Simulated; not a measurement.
# How long does r²SCAN take for C5H5FN2?

C5H5FN2 (SMILES N=c1cc[nH]cc1F) has 13 atoms, and is taken here as neutral and with spin multiplicity 1. A run at the r²SCAN-D4/def2-SVP level (137 basis functions) took 1.9 s, on 4 threads of an Arm Neoverse V1. Every run below took under ten seconds.

Neighbour distances include: C–F 1.35 Å, C–N 1.27 to 1.37 Å, C–C 1.34 to 1.46 Å, N–H 1.01 to 1.02 Å. Single points, computed with an electronic-structure code. Each one ran with 4 threads of an Arm Neoverse V1.

| Method | Basis | Energy (hartree) | Wall time | Notes |
| --- | --- | --- | --- | --- |
| r²SCAN-D4 | def2-SVP (137 functions) | −402.34331 | 1.9 s | no search from other starts |
| HF | STO-3G (45 functions) | −395.36331 | 0.18 s |  |

No ratio is drawn from the two times, since the runs differ in settings.

The r²SCAN-D4/def2-SVP run was launched with `dft run input.yaml --threads 4 --pin off --max-ram 7830MiB --events-out events.jsonl --progress --plain --runs-dir runs`.

Each time is the wall time of a single run on a host shared with other jobs, which makes it rough. The times of the program are those of a development build of December 2026. Unless noted, its times include a search for a lower state from other starts. The results hold for the settings shown, and need not be converged.
